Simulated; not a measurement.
# GeSi2H3Cl: results and run times by method

GeSi2H3Cl has 7 atoms, and is taken here as neutral and with spin multiplicity 1. A run at the r²SCAN-D4/def2-SVP level (101 basis functions) needed 1.9 s, on 1 thread of an Intel Xeon 6975P-C (Granite Rapids). Every run below took under ten seconds.

Neighbour distances: Ge–Cl 2.49 Å, Ge–Si 2.38 to 2.43 Å, Si–Cl 2.35 Å, Si–H 1.47 Å. Single points, run with an electronic-structure code. Hardware for each run: 1 thread of an Intel Xeon 6975P-C (Granite Rapids).
- r²SCAN-D4 (def2-SVP, 101 functions; no search from other starts): 1.9 s; energy −3117.29824 hartree, HOMO–LUMO gap 1.78 eV
- HF (STO-3G, 48 functions): 0.34 s; energy −3079.26198 hartree

No ratio is drawn from the two times, since the runs differ in settings.

The r²SCAN-D4/def2-SVP run was launched with `dft run input.yaml --threads 1 --pin off --max-ram 2610MiB --events-out events.jsonl --progress --plain --runs-dir runs`.

Times are wall-clock times, each measured once on a host shared with other jobs, which makes it rough. The times of the program are those of a development build of December 2026. Unless noted, its times include a search for a lower state from other starts. The results hold for the settings shown, and need not be converged.
